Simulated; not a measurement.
# CuSi2H3Cl at 2 levels of theory: results, times and hardware

CuSi2H3Cl has 7 atoms, and is taken here with a charge of +1 and with spin multiplicity 1. A run at the r²SCAN-D4/def2-SVP level (100 basis functions) took 2.5 s, on 1 thread of an Intel Xeon 6975P-C (Granite Rapids). Every run below took under ten seconds.

Neighbour distances: Cu–Si 2.26 Å, Si–Cl 2.24 to 2.25 Å, Cu–H 1.54 Å, Si–H 1.48 to 1.49 Å. Single points, run with an electronic-structure code. Each run used 1 thread of an Intel Xeon 6975P-C (Granite Rapids).

| Method | Basis | Energy (hartree) | HOMO–LUMO gap (eV) | Wall time | Notes |
| --- | --- | --- | --- | --- | --- |
| r²SCAN-D4 | def2-SVP (100 functions) | −2680.46430 | 0.27 | 2.5 s | no search from other starts |
| HF | STO-3G (48 functions) | −2647.62124 | – | 2.2 s |  |

No cost ratio is given, since the runs differ in settings.

The r²SCAN-D4/def2-SVP run was launched with `dft run input.yaml --threads 1 --pin off --max-ram 2610MiB --events-out events.jsonl --progress --plain --runs-dir runs`.

Times are wall-clock times, each measured once on a shared host, where other jobs can slow it. The program was a development build of December 2026, and later builds may differ in speed. Unless noted, its times include a search for a lower state from other starts. The results hold for the settings shown, and need not be converged.
